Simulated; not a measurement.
# Timings for CH5BOSi: PBE, CCSD(T) and more

CH5BOSi (SMILES OB=C[SiH3]) has 9 atoms, and is taken here as neutral and with spin multiplicity 1. A run at the CCSD(T)/def2-TZVPP level (205 basis functions) needed 54 s, on 2 threads of an Arm Neoverse V2.

Neighbour distances include: Si–C 1.83 Å, B–O 1.31 Å, B–C 1.38 Å, Si–H 1.49 Å. Single points, computed with an electronic-structure code. Settings: def2-TZVPP (205 functions). Each run used 2 threads of an Arm Neoverse V2.

| Method | Energy (hartree) | Correlation energy (hartree) | HOMO–LUMO gap (eV) | Wall time | Notes |
| --- | --- | --- | --- | --- | --- |
| PBE-D4 | −430.42211 | – | – | 1.9 s |  |
| r²SCAN-D4 | −430.64332 | – | – | 3.7 s |  |
| B3LYP-D4 | −430.79102 | – | – | 2.3 s |  |
| PBE0-D4 | −430.46218 | – | 6.34 | 2.4 s |  |
| ωB97M-V | −430.66878 | – | – | 8.0 s |  |
| CCSD(T) | −430.01366 | −0.67796 | – | 54 s | 8 frozen orbitals |

At the same numerical settings on the same kind of machine, r²SCAN-D4 took about 2.0 times as long as PBE-D4, ωB97M-V about 4.3 times and CCSD(T) about 29 times.

The CCSD(T) run was launched with `dft run in.yaml --threads 2 --pin off --events-out ev --progress --plain --max-ram 4352MiB`.

Times are wall-clock times, each measured once on a host shared with other jobs, which makes it rough. The program was a development build of December 2026, and later builds may differ in speed. Unless noted, its times include a search for a lower state from other starts. Results belong to these settings; their convergence is not shown here.
